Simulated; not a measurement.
# What r²SCAN and MP2 cost for AlSiO2F

AlSiO2F (SMILES [F][Al-]12[O][Si+]1[O]2) has 5 atoms, and is taken here as neutral and with spin multiplicity 1. A run at the MP2/def2-TZVPP level (177 basis functions) finished in 4.5 s, on 1 thread of an Arm Neoverse V2.

Neighbour distances: Al–Si 2.44 Å, Al–F 1.64 Å, Si–O 1.71 Å, Al–O 1.74 Å. Single points, computed with an electronic-structure code. Hardware for each run: 1 thread of an Arm Neoverse V2.
- PBE0 (def2-TZVPD, 206 functions; also forces): 12 s; energy −782.07703 hartree, HOMO–LUMO gap 5.96 eV, dipole 0.16 D
- MP2 (def2-TZVPP, 177 functions; 13 frozen orbitals): 4.5 s; energy −781.25621 hartree, correlation energy −0.88392 hartree
- CCSD(T) (def2-SVP, 78 functions; 13 frozen orbitals): 3.9 s; energy −780.56331 hartree, correlation energy −0.71475 hartree

No ratio to PBE0/def2-TZVPD is drawn for MP2/def2-TZVPP or CCSD(T)/def2-SVP, since the runs differ in settings.

Another geometry was used too. Neighbour distances: Al–Si 2.43 Å, Al–F 1.64 Å, Si–O 1.69 Å, Al–O 1.73 Å. Single point, run with an electronic-structure code. Settings: def2-SVP (78 functions); no search from other starts. r²SCAN-D4 took 2.5 s on 1 thread of an Arm Neoverse V2. Result: energy −781.88808 hartree, HOMO–LUMO gap 4.40 eV.

The MP2/def2-TZVPP run was launched with `dft run input.yaml --threads 1 --pin off --max-ram 2610MiB --events-out events.jsonl --progress --plain --runs-dir runs`.

Each time is the wall time of a single run on a shared host, where other jobs can slow it. The program was a development build of December 2026, and later builds may differ in speed. Unless noted, its times include a search for a lower state from other starts. The results hold for the settings shown, and need not be converged.
